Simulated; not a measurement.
# B33P31: results and run times by method

The system is a supercell of composition B33P31 with a charge of +1 per cell. A run at the HSE06 level (64 atoms, 1×1×1 shifted k mesh) needed 3.5 min, on 7 threads of an Arm Neoverse V2. Every run below took under five minutes.

Starting cell: 64 atoms, edges of 9.040 Å, angles of 90°, 11.54 Å³ per atom. Relaxation of the atoms, run with an electronic-structure code. Further output: populations. Settings: plane waves to 420 eV with PAW; a 1×1×1 shifted k mesh; spin-polarised; symmetry off. PBEsol took 55 s on 7 threads of an Arm Neoverse V2. Result: gap 0.10 eV, net moment 0.98 μB.

Cell: 64 atoms, edges of 9.040 Å, angles of 90°, 11.54 Å³ per atom. Its atoms' positions may differ from those above. Single point with forces, populations and analysis of states, computed with an electronic-structure code. Settings: plane waves to 420 eV with PAW; a 1×1×1 shifted k mesh; spin-polarised; symmetry off. HSE06 took 3.5 min on 7 threads of an Arm Neoverse V2. Result: largest force 0.599 eV/Å.

At one k point in this cell, the results of HSE06 may be off. The forces show that the atoms are well away from equilibrium.

The HSE06 run was launched with `dft run in.yaml --threads 7 --pin off --max-ram 13300MiB --runs-dir r --events-out ev --progress --plain`.

Times are wall-clock times, each measured once on a host shared with other jobs, which makes it rough. The times of the program are those of a development build of December 2026. With spin, its times can include a search for a lower state. Gaps lie between the cell's highest filled and lowest empty level on the k mesh. Results belong to these settings; their convergence is not shown here.
